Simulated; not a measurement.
# What PBE and PBE0 cost for Cs8F8

Cs8F8 has 16 atoms, and is taken here with a charge of +1 and with spin multiplicity 2. A run at the PBE0-D4/def2-SVP level (304 basis functions) needed 5.7 min, on 4 threads of an Intel Xeon at 2.5 GHz.

Neighbour distances: Cs–Cs 4.15 to 5.69 Å, Cs–F 2.73 to 2.91 Å. Single points, run with an electronic-structure code. Settings: def2-SVP (304 functions); unrestricted; no search from other starts; core potential. Each one ran with 4 threads of an Intel Xeon at 2.5 GHz.
- PBE-D4 (started from an earlier run): 3.2 min; energy −959.25010 hartree
- PBE0-D4: 5.7 min; energy −959.13485 hartree
- r²SCANh-D4 (started from an earlier run): 4.7 min; energy −959.56971 hartree

No ratio to PBE-D4 is drawn for PBE0-D4 or r²SCANh-D4, because of different settings or a start from an earlier run.

The starting geometry is the same as above. Geometry optimisation, computed with an electronic-structure code. Settings: def2-SVP (304 functions); unrestricted; no search from other starts; core potential. r²SCAN-D4 took 11 min on 4 threads of an Intel Xeon at 2.5 GHz. Result: energy −959.69467 hartree.

The PBE0-D4 run was launched with `dft run in.yaml --threads 4 --pin off --events-out ev --progress --plain --max-ram 6963MiB`.

Each time is the wall time of a single run on a host shared with other jobs, which makes it rough. The times of the program are those of a development build of December 2026. The results hold for the settings shown, and need not be converged.
